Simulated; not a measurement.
CH4F2O3W: results and run times by method

CH4F2O3W (SMILES C[O][W](=[O])([OH])([F])[F]) has 11 atoms, and is taken here as neutral and with spin multiplicity 1. A run at the CCSD(T)/def2-SVP level (136 basis functions) took 2.9 min, on 2 threads of an Arm Neoverse N1. Every run below took under five minutes.

Neighbour distances include: W–F 1.87 to 1.88 Å, W–O 1.69 to 1.91 Å, C–O 1.39 Å, O–H 0.97 Å. Single points, run with an electronic-structure code. Settings: core potential. Each one ran with 2 threads of an Arm Neoverse N1.

Method   Basis                       Energy (hartree)  Correlation energy (hartree)  HOMO–LUMO gap (eV)  Dipole (D)  Wall time  Notes
PBE0     def2-SVPD (202 functions)   −532.37552        –                             6.31                3.92        18 s       also forces
MP2      def2-TZVPP (298 functions)  −532.36718        −1.90669                      –                   –           21 s       6 frozen orbitals
CCSD(T)  def2-SVP (136 functions)    −531.32768        −1.49026                      –                   –           2.9 min    6 frozen orbitals

No ratio to PBE0/def2-SVPD is drawn for MP2/def2-TZVPP or CCSD(T)/def2-SVP, since the runs differ in settings.

The CCSD(T)/def2-SVP run was launched with:
    dft run input.yaml --threads 2 --pin off --max-ram 6090MiB --events-out events.jsonl --progress --plain --runs-dir runs

Times are wall-clock times, each measured once on a shared host, where other jobs can slow it. The program was a development build of December 2026, and later builds may differ in speed. Unless noted, its times include a search for a lower state from other starts. Results belong to these settings; their convergence is not shown here.
